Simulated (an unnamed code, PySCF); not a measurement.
# C3H5F2NO at 3 levels of theory: results, times and hardware

C3H5F2NO (SMILES C=NCOC(F)F) has 12 atoms, and is taken here as neutral and with spin multiplicity 1. An NMR calculation at the PBE0/pcSseg-1 level (144 basis functions) finished in PySCF, on 1 thread of an Intel Xeon Platinum 8488C (Sapphire Rapids).

Neighbour distances: C–F 1.34 to 1.36 Å, C–O 1.34 to 1.44 Å, C–N 1.25 to 1.41 Å, C–H 1.08 to 1.11 Å. Single points, computed with the unnamed code. Each one ran with 2 threads of an Intel Xeon.

| Method | Basis | Energy (hartree) | Wall time | Notes |
| --- | --- | --- | --- | --- |
| r²SCAN-D4 | def2-SVP (123 functions) | −446.39536 | 2.0 s | no search from other starts |
| HF | STO-3G (40 functions) | −438.73096 | 0.31 s |  |

No ratio is drawn from the two times, since the runs differ in settings.

Neighbour distances: C–F 1.34 to 1.36 Å, C–O 1.34 to 1.44 Å, C–N 1.25 to 1.41 Å, C–H 1.08 to 1.11 Å. NMR calculation with fields on a grid, computed with PySCF 2.14.0 (with in-house routines). Settings: pcSseg-1 (144 functions); density fitting; PBE0 on 1 thread of an Intel Xeon Platinum 8488C (Sapphire Rapids). Result: mean C shielding 65.1 ppm, mean H shielding 24.99 ppm, HOMO–LUMO gap 7.40 eV.

The r²SCAN-D4/def2-SVP run was launched with `dft run input.yaml --threads 2 --pin off --max-ram 4350MiB --events-out events.jsonl --progress --plain --runs-dir runs`.

Each time is the wall time of a single run on a shared host, where other jobs can slow it. The unnamed code was a development build of December 2026, and later builds may differ in speed. Unless noted, its times include a search for a lower state from other starts. The results hold for the settings shown, and need not be converged.
